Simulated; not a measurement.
# CH3Ge at 12 levels of theory: results, times and hardware

CH3Ge has 5 atoms, and is taken here as neutral and with spin multiplicity 2. A run at the CCSDT(Q)/cc-pVTZ level (115 basis functions) took 65 s, on one NVIDIA H100 GPU and 2 threads of an AMD EPYC 7R13 (Zen 3).

Neighbour distances: Ge–C 1.98 Å, Ge–H 1.54 Å. Single points, computed with an electronic-structure code.

| Method | Basis | Energy (hartree) | Correlation energy (hartree) | Dipole (D) | Wall time | Hardware | Notes |
| --- | --- | --- | --- | --- | --- | --- | --- |
| PBE | cc-pVTZ (115 functions) | −2116.35615 | – | – | 20 s | 1 × NVIDIA H100 + 2 threads, AMD EPYC 7R13 (Zen 3) | unrestricted |
| r²SCAN | cc-pVDZ (56 functions) | −2116.61893 | – | 1.53 | 20 s | 1 thread, Intel Xeon 6975P-C (Granite Rapids) | unrestricted; also forces |
| HF | cc-pVTZ (115 functions) | −2114.85483 | – | – | 22 s | 1 thread, AMD EPYC 7R13 (Zen 3) | unrestricted |
| B3LYP | cc-pVTZ (115 functions) | −2116.78852 | – | – | 18 s | 1 × NVIDIA H100 + 2 threads, AMD EPYC 7R13 (Zen 3) | unrestricted |
| CAM-B3LYP | cc-pVTZ (115 functions) | −2116.83203 | – | – | 23 s | 1 × NVIDIA H100 + 2 threads, AMD EPYC 7R13 (Zen 3) | unrestricted |
| ωB97M-V | cc-pVDZ (56 functions) | −2116.50806 | – | 1.55 | 13 s | 1 thread, Intel Xeon 6975P-C (Granite Rapids) | unrestricted; also forces |
| B2PLYP | cc-pVTZ (115 functions) | −2116.28039 | – | – | 35 s | 1 × NVIDIA H100 + 2 threads, AMD EPYC 7R13 (Zen 3) | 15 frozen orbitals; unrestricted |
| MP2 | cc-pVDZ (56 functions) | −2114.93401 | −0.17628 | – | 1.6 s | 1 thread, Intel Xeon 6975P-C (Granite Rapids) | 15 frozen orbitals; restricted open-shell |
| RPA@PBE | cc-pVTZ (115 functions) | −2115.26373 | −0.45423 | – | 41 s | 1 × NVIDIA H100 + 2 threads, AMD EPYC 7R13 (Zen 3) | 15 frozen orbitals; unrestricted |
| MRCISD+Q(9,7) | STO-3G (26 functions) | −2090.80412 | – | – | 2.2 s | 1 thread, Intel Xeon 6975P-C (Granite Rapids) | frozen core; restricted open-shell |
| CCSD(T) | def2-mTZVP (64 functions) | −2115.00157 | −0.19774 | – | 18 s | 1 thread, Intel Xeon 6975P-C (Granite Rapids) | 15 frozen orbitals; unrestricted |
| CCSDT(Q) | cc-pVTZ (115 functions) | −2115.11514 | −0.27587 | – | 65 s | 1 × NVIDIA H100 + 2 threads, AMD EPYC 7R13 (Zen 3) | 15 frozen orbitals; restricted open-shell |

No ratio to PBE/cc-pVTZ is drawn for the higher levels, because of different hardware or settings or searches for a lower state. ⟨S²⟩ of the unrestricted determinant reaches 1.39, against 0.75 for a pure spin state. The T1 diagnostic reaches 0.057, so coupled cluster is less dependable here than usual. A busy host probably lengthened several of these runs.

The CCSDT(Q)/cc-pVTZ run was launched with `dft run in.yaml --threads 2 --pin off --events-out ev --progress --plain --max-ram 24576MiB --backend cuda --devices 0, --max-vram 18GiB`.

Times are wall-clock times, each measured once on a host shared with other jobs, which makes it rough. Other jobs may have used the GPU too. The program was a development build of December 2026, and later builds may differ in speed. Unless noted, its times include a search for a lower state from other starts. Results belong to these settings; their convergence is not shown here.
